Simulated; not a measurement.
# What PBE and CCSD(T) cost for LiAlO2

LiAlO2 has 4 atoms, and is taken here as neutral and with spin multiplicity 5, which need not be its ground state. A run at the CCSD(T)/def2-TZVPP level (123 basis functions) took 76 s, on 2 threads of an Arm Neoverse N1, building on an earlier run. Every run below took under five minutes.

Neighbour distances: Al–O 1.76 to 1.84 Å, Li–Al 2.70 Å, Li–O 1.81 Å. Single points, computed with an electronic-structure code. Settings: unrestricted; started from an earlier run. Hardware for each run: 2 threads of an Arm Neoverse N1.

| Method | Basis | Energy (hartree) | Correlation energy (hartree) | Wall time | Notes |
| --- | --- | --- | --- | --- | --- |
| BLYP-D4 | def2-TZVP (113 functions) | −400.35178 | – | 3.2 s | no search from other starts |
| PBE-D4 | def2-TZVP (113 functions) | −400.04312 | – | 3.2 s | no search from other starts |
| B97M-V | def2-TZVP (113 functions) | −400.25934 | – | 17 s | no search from other starts |
| r²SCAN-D4 | def2-TZVP (113 functions) | −400.25275 | – | 8.0 s | no search from other starts |
| HF | def2-TZVP (113 functions) | −399.10981 | – | 2.8 s | no search from other starts |
| BHLYP-D4 | def2-TZVP (113 functions) | −400.27500 | – | 9.0 s | no search from other starts |
| PBE0-D4 | def2-TZVP (113 functions) | −400.05090 | – | 13 s |  |
| MP2 | def2-TZVP (113 functions) | −399.56602 | −0.45620 | 2.3 s | 7 frozen orbitals; no search from other starts |
| RPA@PBE | def2-TZVP (113 functions) | −399.89366 | −0.90481 | 4.6 s | 7 frozen orbitals; no search from other starts |
| CCSD(T) | def2-TZVPP (123 functions) | −399.62388 | −0.51306 | 76 s | 7 frozen orbitals; no search from other starts |

No ratio to PBE-D4/def2-TZVP is drawn for the higher levels, because of different settings or a start from an earlier run. The T1 diagnostic reaches 0.063, so coupled cluster is less dependable here than usual.

The CCSD(T)/def2-TZVPP run was launched with `dft run in.yaml --threads 2 --pin off --events-out ev --progress --plain --max-ram 4352MiB`.

Times are wall-clock times, each measured once on a host shared with other jobs, which makes it rough. The program was a development build of December 2026, and later builds may differ in speed. Unless noted, its times include a search for a lower state from other starts. The results hold for the settings shown, and need not be converged.
